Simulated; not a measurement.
How long does PBE0 take for B2As?

B2As has 3 atoms, and is taken here with a charge of −1 and with spin multiplicity 3, which need not be its ground state. A run at the PBE0-D4/def2-TZVPD level (128 basis functions) took 1.9 s, on 4 threads of an Arm Neoverse V1.

Neighbour distances: B–As 1.84 to 2.13 Å, B–B 1.54 Å. Single points, computed with an electronic-structure code. Settings: def2-TZVPD (128 functions); unrestricted; no search from other starts. Each run used 4 threads of an Arm Neoverse V1.

Method     Energy (hartree)  Wall time  Notes
PBE-D4     −2285.06666       1.4 s      started from an earlier run
r²SCAN-D4  −2285.43941       3.4 s      started from an earlier run
PBE0-D4    −2285.13456       1.9 s

No ratio to PBE-D4 is drawn for r²SCAN-D4 or PBE0-D4, because of different settings or a start from an earlier run. The highest filled level lies above zero in at least one run, where the extra charge is then held only by the finite basis.

The PBE0-D4 run was launched with:
    dft run in.yaml --threads 4 --pin off --events-out ev --progress --plain --max-ram 3916MiB

Times are wall-clock times, each measured once on a host shared with other jobs, which makes it rough. The program was a development build of December 2026, and later builds may differ in speed. Results belong to these settings; their convergence is not shown here.
